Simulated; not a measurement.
# FeI2 at 3 levels of theory: results, times and hardware

The system is a crystal of composition FeI2. A run at the HSE06 level (3 atoms, 4×4×3 k mesh) finished in 1.8 min, on 2 threads of an Intel Xeon 6975P-C (Granite Rapids).

Cell: 3 atoms, space group P-3m1, edges of 4.040, 4.040 and 6.750 Å, angles of 90°, 90° and 120°, 31.80 Å³ per atom. Single points with forces, stress and field gradients, run with an electronic-structure code. Settings: spin-polarised. Hardware for each run: 2 threads of an Intel Xeon 6975P-C (Granite Rapids).

| Method | Basis | k mesh | Gap (eV) | Pressure (GPa) | Largest force (eV/Å) | Net moment (μB) | Wall time | Notes |
| --- | --- | --- | --- | --- | --- | --- | --- | --- |
| PBEsol | PAW with unfrozen cores, 260 eV | 8×8×4 | none | −2.4 | 0.312 | 4.00 | 26 s |  |
| r²SCAN | PAW (an earlier set), 500 eV | 8×8×4 | 0.41 | 0.7 | 0.008 | 4.00 | 3.4 min | also populations |
| HSE06 | PAW (an earlier set), 420 eV | 4×4×3 | 2.43 | 1.5 | 0.046 | 4.00 | 1.8 min | also populations |

No ratio to PBEsol is drawn for r²SCAN or HSE06, since the runs differ in settings.

The HSE06 run was launched with `dft run input.yaml --threads 2 --pin off --max-ram 5120MiB --backend cpu --events-out ev --progress --plain --runs-dir out`.

Each time is the wall time of a single run on a shared host, where other jobs can slow it. The program was a development build of December 2026, and later builds may differ in speed. With spin, its times can include a search for a lower state. Gaps are read on the k mesh, which can miss the band edges. Some runs may not have reached the lowest state. The results hold for the settings shown, and need not be converged.
